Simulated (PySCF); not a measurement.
# Timings for C4H10FSi: LDA, PBE0 and more

C4H10FSi (SMILES C[Si+](C)CCF) has 16 atoms, and is taken here with a charge of +1 and with spin multiplicity 1. An NMR calculation at the PBE0/pcSseg-1 level (159 basis functions) took 21 s in PySCF, on 1 thread of an Arm Neoverse V1. Every run below took under a minute.

Neighbour distances: Si–C 1.88 to 1.90 Å, C–F 1.38 Å, C–C 1.53 Å, C–H 1.09 Å. NMR calculations with field gradients, run with PySCF 2.14.0 (with in-house routines). Settings: density fitting. Each run used 1 thread of an Arm Neoverse V1.

| Method | Basis | Mean C shielding (ppm) | Mean H shielding (ppm) | HOMO–LUMO gap (eV) | Wall time | Notes |
| --- | --- | --- | --- | --- | --- | --- |
| LDA | 6-311G** (176 functions) | 138.6 | 28.25 | 3.74 | 28 s | also a triplet excitation |
| CAM-B3LYP | pcSseg-1 (159 functions) | 144.0 | 28.58 | 8.90 | 32 s |  |
| PBE0 | pcSseg-1 (159 functions) | 145.7 | 28.47 | 6.36 | 21 s |  |

No ratio to LDA/6-311G** is drawn for CAM-B3LYP/pcSseg-1 or PBE0/pcSseg-1, since the runs differ in settings.

Times are wall-clock times, each measured once on a host shared with other jobs, which makes it rough. Results belong to these settings; their convergence is not shown here.
